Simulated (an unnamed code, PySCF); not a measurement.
# What PBE cost for N2

N2 has 2 atoms, and is taken here with a charge of −1 and with spin multiplicity 2.

Neighbour distances: N–N 1.41 Å. Single points, run with the unnamed code. Settings: aug-cc-pVTZ (92 functions); unrestricted.

| Method | Energy (hartree) | Correlation energy (hartree) | Wall time | Hardware | Notes |
| --- | --- | --- | --- | --- | --- |
| PBE | −109.34024 | – | 2.8 s | 1 × NVIDIA H100 + 2 threads, AMD EPYC 7R13 (Zen 3) |  |
| revPBE | −109.43715 | – | 9.5 s | 1 × NVIDIA H100 + 2 threads, AMD EPYC 7R13 (Zen 3) |  |
| r²SCAN | −109.39121 | – | 2.6 s | 1 × NVIDIA H100 + 2 threads, AMD EPYC 7R13 (Zen 3) | also forces |
| HF | −108.83033 | – | 2.7 s | 1 thread, AMD EPYC 7R13 (Zen 3) |  |
| B3LYP | −109.45420 | – | 3.5 s | 1 × NVIDIA H100 + 2 threads, AMD EPYC 7R13 (Zen 3) |  |
| PBE0 | −109.31785 | – | 3.9 s | 1 × NVIDIA H100 + 2 threads, AMD EPYC 7R13 (Zen 3) | also forces |
| ωB97M-V | −109.41729 | – | 14 s | 1 × NVIDIA H100 + 2 threads, AMD EPYC 7R13 (Zen 3) | also forces |
| B2PLYP | −109.37508 | – | 8.0 s | 1 × NVIDIA H100 + 2 threads, AMD EPYC 7R13 (Zen 3) | 2 frozen orbitals |
| RPA@PBE | −109.43590 | −0.65575 | 17 s | 1 × NVIDIA H100 + 2 threads, AMD EPYC 7R13 (Zen 3) | 2 frozen orbitals |

No ratio to PBE is drawn for the higher levels, because of different settings or searches for a lower state. The highest filled level lies above zero in at least one run, where the extra charge is then held only by the finite basis. ⟨S²⟩ of the unrestricted determinant reaches 1.39, against 0.75 for a pure spin state.

Another geometry was used too. Neighbour distances: N–N 1.10 Å. Single points, run with PySCF 2.14.0 (with in-house routines). Settings: unrestricted.

| Method | Basis | Energy (hartree) | Correlation energy (hartree) | Notes |
| --- | --- | --- | --- | --- |
| PBE-D3(BJ) | ma-def2-TZVP (70 functions) | −109.38698 | – | density fitting |
| TPSS-D3(BJ) | ma-def2-TZVP (70 functions) | −109.52372 | – | density fitting |
| HF | aug-cc-pVTZ (92 functions) | −108.90205 | – | density fitting |
| HSE06 | ma-def2-TZVP (70 functions) | −109.38668 | – | density fitting |
| MP2 | aug-cc-pVTZ (92 functions) | −109.28614 | −0.38406 | 2 frozen orbitals |
| CCSD(T) | aug-cc-pVTZ (92 functions) | −109.30284 | −0.40077 | 2 frozen orbitals |

No ratio to PBE-D3(BJ)/ma-def2-TZVP is drawn for the higher levels, because of different hardware or settings or a very short run. The highest filled level lies above zero in at least one run, where the extra charge is then held only by the finite basis. MP2/aug-cc-pVTZ gives 96 % of the correlation energy of CCSD(T)/aug-cc-pVTZ.

The RPA@PBE/aug-cc-pVTZ run was launched with `dft run in.yaml --threads 2 --pin off --events-out ev --progress --plain --max-ram 16896MiB --backend cuda --devices 0, --max-vram 18GiB`.

Each time is the wall time of a single run on a host shared with other jobs, which makes it rough. Other jobs may have used the GPU too. The unnamed code was a development build of December 2026, and later builds may differ in speed. Unless noted, its times include a search for a lower state from other starts. Results belong to these settings; their convergence is not shown here.
